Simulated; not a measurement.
# What PBE and CCSDT(Q) cost for NaAs

NaAs has 2 atoms, and is taken here with a charge of +1 and with spin multiplicity 6, which need not be its ground state. A run at the CCSDT(Q)/cc-pVTZ level (77 basis functions) took 6.0 s, on 1 thread of an AMD EPYC 9B45 (Zen 5). Every run below took under ten seconds.

Neighbour distances: Na–As 3.15 Å. Single points, run with an electronic-structure code. Hardware for each run: 1 thread of an AMD EPYC 9B45 (Zen 5).

| Method | Basis | Energy (hartree) | Correlation energy (hartree) | Wall time | Notes |
| --- | --- | --- | --- | --- | --- |
| PBE | cc-pVTZ (77 functions) | −2397.05002 | – | 0.90 s | unrestricted |
| revPBE | cc-pVTZ (77 functions) | −2397.29546 | – | 0.87 s | unrestricted |
| r²SCAN | cc-pVTZ (77 functions) | −2397.48405 | – | 2.0 s | unrestricted; also forces |
| HF | cc-pVTZ (77 functions) | −2395.56151 | – | 0.36 s | unrestricted |
| B3LYP | cc-pVTZ (77 functions) | −2397.55081 | – | 1.3 s | unrestricted |
| CAM-B3LYP | cc-pVTZ (77 functions) | −2397.60818 | – | 1.5 s | unrestricted |
| PBE0 | cc-pVTZ (77 functions) | −2397.14559 | – | 1.5 s | unrestricted; also forces |
| B2PLYP | cc-pVTZ (77 functions) | −2396.98733 | – | 1.5 s | 19 frozen orbitals; unrestricted |
| RPA@PBE | cc-pVTZ (77 functions) | −2395.64206 | −0.09626 | 1.2 s | 19 frozen orbitals; unrestricted |
| MRCISD+Q(5,8) | 6-31G (42 functions) | −2395.17216 | – | 1.0 s | frozen core; restricted open-shell |
| CCSD(T) | cc-pVTZ (77 functions) | −2395.59151 | −0.03001 | 2.5 s | 19 frozen orbitals; unrestricted; also forces |
| CCSDT(Q) | cc-pVTZ (77 functions) | −2395.59164 | −0.03013 | 6.0 s | 19 frozen orbitals; unrestricted |

No ratio to PBE/cc-pVTZ is drawn for the higher levels, because of different settings or searches for a lower state. CCSDT(Q)/cc-pVTZ lies 0.13 millihartree below CCSD(T)/cc-pVTZ.

The CCSDT(Q)/cc-pVTZ run was launched with `dft run in.yaml --threads 1 --pin off --events-out ev --progress --plain --max-ram 2393MiB`.

Times are wall-clock times, each measured once on a host shared with other jobs, which makes it rough. The times of the program are those of a development build of December 2026. Unless noted, its times include a search for a lower state from other starts. The results hold for the settings shown, and need not be converged.
